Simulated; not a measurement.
How long does r²SCAN take for In4Te3?

The system is a crystal of composition In4Te3. A run at the r²SCAN level (7 atoms, 12×12×4 k mesh) needed 60 s, on 1 thread of an Intel Xeon 6975P-C (Granite Rapids). Every run below took under five minutes.

Cell: 7 atoms, space group P-3m1, edges of 4.599, 4.599 and 13.717 Å, angles of 90°, 90° and 120°, 35.90 Å³ per atom. Single points with forces and stress, run with an electronic-structure code. Settings: no spin polarisation. Hardware for each run: 1 thread of an Intel Xeon 6975P-C (Granite Rapids).

Method  Basis        k mesh   Gap (eV)  Pressure (GPa)  Largest force (eV/Å)  Wall time
PBE     PAW, 420 eV  6×6×2    none      −0.1            0.030                 5.9 s
r²SCAN  PAW, 500 eV  12×12×4  none      −1.0            0.132                 60 s

No ratio is drawn from the two times, since the runs differ in settings.

The r²SCAN run was launched with:
    dft run input.yaml --threads 1 --pin off --max-ram 2560MiB --backend cpu --events-out ev --progress --plain --runs-dir out

Times are wall-clock times, each measured once on a shared host, where other jobs can slow it. The times of the program are those of a development build of December 2026. Results belong to these settings; their convergence is not shown here.
